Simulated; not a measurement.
# C3H9La: results and run times by method

C3H9La has 13 atoms, and is taken here as neutral and with spin multiplicity 1. A run at the CCSD(T)/def2-TZVP level (187 basis functions) finished in 58 s, on 4 threads of an Arm Neoverse V2, building on an earlier run. Every run below took under a minute.

Neighbour distances: La–C 2.49 Å, C–H 1.11 Å. Single points, run with an electronic-structure code. Settings: def2-TZVP (187 functions); no search from other starts; core potential; started from an earlier run. Each one ran with 4 threads of an Arm Neoverse V2.

| Method | Energy (hartree) | Correlation energy (hartree) | HOMO–LUMO gap (eV) | Dipole (D) | Wall time | Notes |
| --- | --- | --- | --- | --- | --- | --- |
| BLYP-D4 | −151.22491 | – | 2.58 | – | 2.2 s |  |
| PBE-D4 | −151.16265 | – | 2.74 | 4.65 | 2.2 s | also forces |
| r²SCAN-D4 | −151.25223 | – | 3.31 | – | 3.7 s |  |
| HF | −149.97961 | – | 8.71 | – | 0.80 s |  |
| PBE0-D4 | −151.16253 | – | 4.48 | – | 2.2 s |  |
| r²SCANh-D4 | −151.23523 | – | 3.93 | – | 3.8 s |  |
| ωB97M-V | −151.13784 | – | 7.55 | – | 9.0 s |  |
| RPA@PBE | −151.20251 | −1.26824 | – | – | 3.9 s | 3 frozen orbitals |
| CCSD(T) | −150.82141 | −0.84179 | – | – | 58 s | 3 frozen orbitals |

No ratio to PBE-D4 is drawn for the higher levels, since the runs differ in settings.

The CCSD(T) run was launched with `dft run in.yaml --threads 4 --pin off --events-out ev --progress --plain --max-ram 3916MiB`.

Times are wall-clock times, each measured once on a host shared with other jobs, which makes it rough. The times of the program are those of a development build of December 2026. The results hold for the settings shown, and need not be converged.
